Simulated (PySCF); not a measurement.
# How long does PBE0 take for C5H8BrN2?

C5H8BrN2 (SMILES Cn1cc(Br)c[n+]1C) has 16 atoms, and is taken here with a charge of +1 and with spin multiplicity 1. An NMR calculation at the PBE0/pcSseg-1 level (200 basis functions) needed 69 s in PySCF, on 1 thread of an Arm Neoverse N1. Every run below took under five minutes.

Neighbour distances include: C–Br 1.87 Å, N–N 1.34 Å, C–N 1.34 to 1.43 Å, C–C 1.39 Å. NMR calculations, run with PySCF 2.14.0 (with in-house routines). Settings: density fitting. Hardware for each run: 1 thread of an Arm Neoverse N1.

| Method | Basis | Mean C shielding (ppm) | Mean H shielding (ppm) | HOMO–LUMO gap (eV) | Wall time | Notes |
| --- | --- | --- | --- | --- | --- | --- |
| B97-D | def2-SVP (170 functions) | 100.9 | 27.10 | 3.77 | 53 s |  |
| PBE0 | pcSseg-1 (200 functions) | 87.6 | 26.53 | 5.82 | 69 s | also field gradients and fields on a grid |
| ωB97X | 6-311G** (218 functions) | 93.7 | 27.08 | 10.20 | 78 s |  |

No ratio to B97-D/def2-SVP is drawn for PBE0/pcSseg-1 or ωB97X/6-311G**, since the runs differ in settings.

Each time is the wall time of a single run on a shared host, where other jobs can slow it. The results hold for the settings shown, and need not be converged.
